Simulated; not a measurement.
# What LDA and r²SCAN cost for IrCo3

The system is a crystal of composition IrCo3. A run at the r²SCAN level (4 atoms, 18×18×6 k mesh) took 97 s, on 1 thread of an AMD EPYC 9R45 (Zen 5). Every run below took under five minutes.

Cell: 4 atoms, space group P-6m2, edges of 2.609, 2.609 and 8.127 Å, angles of 90°, 90° and 120°, 11.97 Å³ per atom. Single points with forces and stress, run with an electronic-structure code. Settings: spin-polarised.
- LDA (all-electron LAPW; 12×12×4 mesh; also bands on a path): 1.8 min on 4 threads of an Intel Xeon Platinum 8259CL (Cascade Lake); no gap, pressure −15.5 GPa, largest force 0.037 eV/Å, net moment 4.85 μB
- PBEsol (all-electron LAPW; 12×12×4 mesh; also bands on a path): 96 s on 4 threads of an Intel Xeon Platinum 8259CL (Cascade Lake); no gap, pressure −7.4 GPa, largest force 0.041 eV/Å, net moment 5.18 μB
- r²SCAN (plane waves to 500 eV with PAW; 18×18×6 mesh; also populations): 97 s on 1 thread of an AMD EPYC 9R45 (Zen 5); no gap, pressure −0.9 GPa, largest force 0.032 eV/Å, net moment 6.06 μB

No ratio to LDA is drawn for r²SCAN, since the runs differ in hardware and settings.

The r²SCAN run was launched with `dft run input.yaml --threads 1 --pin off --max-ram 2560MiB --backend cpu --events-out ev --progress --plain --runs-dir out`.

Each time is the wall time of a single run on a shared host, where other jobs can slow it. The times of the program are those of a development build of December 2026. With spin, its times can include a search for a lower state. Some runs may not have reached the lowest state. The results hold for the settings shown, and need not be converged.
